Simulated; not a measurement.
# Cu3Te6: results and run times by method

Cu3Te6 has 9 atoms, and is taken here with a charge of −1 and with spin multiplicity 1. A run at the PBE0-D4/def2-SVP level (249 basis functions) finished in 24 s, on 4 threads of an Arm Neoverse V2. Every run below took under a minute.

Neighbour distances: Te–Te 2.76 to 2.84 Å, Cu–Te 2.51 to 2.71 Å, Cu–Cu 2.49 to 2.55 Å. Single points, computed with an electronic-structure code. Settings: def2-SVP (249 functions); no search from other starts; core potential. Hardware for each run: 4 threads of an Arm Neoverse V2.

| Method | Energy (hartree) | HOMO–LUMO gap (eV) | Wall time | Notes |
| --- | --- | --- | --- | --- |
| PBE-D4 | −6528.72678 | 0.58 | 11 s | started from an earlier run |
| B97M-V | −6528.36798 | 0.86 | 44 s | started from an earlier run |
| PBE0-D4 | −6528.82572 | 2.01 | 24 s |  |

No ratio to PBE-D4 is drawn for B97M-V or PBE0-D4, because of different settings or a start from an earlier run.

The PBE0-D4 run was launched with `dft run in.yaml --threads 4 --pin off --events-out ev --progress --plain --max-ram 6963MiB`.

Times are wall-clock times, each measured once on a host shared with other jobs, which makes it rough. The times of the program are those of a development build of December 2026. The results hold for the settings shown, and need not be converged.
